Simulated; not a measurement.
C10H23BO2: results and run times by method

C10H23BO2 (SMILES CCCCCCCCCCB(O)O) has 36 atoms, and is taken here as neutral and with spin multiplicity 1. A run at the RPA@PBE/def2-SVP level (297 basis functions) needed 33 s, on 4 threads of an Arm Neoverse N1, building on an earlier run. Every run below took under five minutes.

Neighbour distances include: B–O 1.38 Å, C–C 1.53 to 1.54 Å, B–C 1.58 Å, O–H 0.97 Å. Single points, run with an electronic-structure code. Settings: no search from other starts. Each one ran with 4 threads of an Arm Neoverse N1.

Method     Basis                      Energy (hartree)  Correlation energy (hartree)  HOMO–LUMO gap (eV)  Dipole (D)  Wall time  Notes
PBE-D4     def2-SVP (297 functions)   −569.18701        –                             6.77                –           9.5 s      started from an earlier run
r²SCAN-D4  def2-TZVP (541 functions)  −570.21835        –                             7.27                2.50        45 s       started from an earlier run; also forces
HF         def2-SVPD (450 functions)  −566.46627        –                             –                   2.53        61 s       scalar-relativistic; also forces
B3LYP-D4   6-31G (163 functions)      −570.23169        –                             8.59                –           8.5 s
PBE0-D4    def2-SVP (297 functions)   −569.27897        –                             9.12                –           21 s       started from an earlier run
MP2        def2-SVP (297 functions)   −568.09501        −1.89565                      –                   –           24 s       13 frozen orbitals; started from an earlier run
RPA@PBE    def2-SVP (297 functions)   −569.20606        −3.10124                      –                   –           33 s       13 frozen orbitals; started from an earlier run

No ratio to PBE-D4/def2-SVP is drawn for the higher levels, because of different settings or a start from an earlier run.

The RPA@PBE/def2-SVP run was launched with:
    dft run in.yaml --threads 4 --pin off --events-out ev --progress --plain --max-ram 9574MiB

Each time is the wall time of a single run on a shared host, where other jobs can slow it. The times of the program are those of a development build of December 2026. The results hold for the settings shown, and need not be converged.
